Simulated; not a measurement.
# How long does CCSD(T) take for CH5SSn?

CH5SSn (SMILES [CH3][SnH2][S-]) has 8 atoms, and is taken here with a charge of −1 and with spin multiplicity 1. A run at the CCSD(T)/def2-SVPD level (119 basis functions) needed 16 s, on 2 threads of an Arm Neoverse V1. Every run below took under a minute.

Neighbour distances: Sn–S 2.35 Å, Sn–C 2.21 Å, Sn–H 1.76 Å, C–H 1.10 Å. Single points, run with an electronic-structure code. Settings: core potential. Hardware for each run: 2 threads of an Arm Neoverse V1.

| Method | Basis | Energy (hartree) | Correlation energy (hartree) | Wall time | Notes |
| --- | --- | --- | --- | --- | --- |
| MP2 | def2-TZVPPD (229 functions) | −652.44103 | −0.70624 | 5.7 s | 10 frozen orbitals |
| CCSD(T) | def2-SVPD (119 functions) | −652.04506 | −0.49416 | 16 s | 10 frozen orbitals |

No cost ratio is given, since the runs differ in settings.

Another geometry was used too. Neighbour distances: Sn–S 2.28 Å, Sn–C 2.21 Å, Sn–H 1.78 Å, C–H 1.08 Å. Single point, computed with an electronic-structure code. Settings: def2-SVPD (119 functions); no search from other starts; core potential. r²SCAN-D4 took 2.2 s on 2 threads of an Arm Neoverse V1. Result: energy −653.54167 hartree.

The CCSD(T)/def2-SVPD run was launched with `dft run input.yaml --threads 2 --pin off --max-ram 4350MiB --events-out events.jsonl --progress --plain --runs-dir runs`.

Each time is the wall time of a single run on a host shared with other jobs, which makes it rough. The times of the program are those of a development build of December 2026. Unless noted, its times include a search for a lower state from other starts. The results hold for the settings shown, and need not be converged.
